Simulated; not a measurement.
# The cost of calculations on C2H2BrNSe

C2H2BrNSe has 7 atoms, and is taken here as neutral and with spin multiplicity 1. A run at the PBE0-D4/def2-SVP level (116 basis functions) finished in 6.1 s, on 1 thread of an Arm Neoverse V2. Every run below took under ten seconds.

Neighbour distances include: C–Br 1.83 Å, C–Se 1.96 to 1.99 Å, C–N 1.34 Å, C–C 1.30 Å. No bond of normal length joins C2HBrNSe and H, which come within 1.38 Å. Single point with forces, computed with an electronic-structure code. Settings: def2-SVP (116 functions). PBE0-D4 took 6.1 s on 1 thread of an Arm Neoverse V2. Result: energy −5106.28000 hartree, dipole 3.92 D.

Another geometry was used too. Neighbour distances include: C–Br 1.84 Å, C–Se 1.96 to 1.98 Å, C–N 1.35 Å, C–C 1.27 Å. No bond of normal length joins C2HBrNSe and H, which come within 1.34 Å. Single point with forces, computed with an electronic-structure code. Settings: def2-SVP (116 functions). HF took 4.8 s on 1 thread of an Arm Neoverse V2. Result: energy −5102.71411 hartree, dipole 3.19 D.

The PBE0-D4 run was launched with `dft run input.yaml --threads 1 --pin off --max-ram 2560MiB --backend cpu --events-out ev --progress --plain --runs-dir out`.

Each time is the wall time of a single run on a shared host, where other jobs can slow it. The program was a development build of December 2026, and later builds may differ in speed. Unless noted, its times include a search for a lower state from other starts. The results hold for the settings shown, and need not be converged.
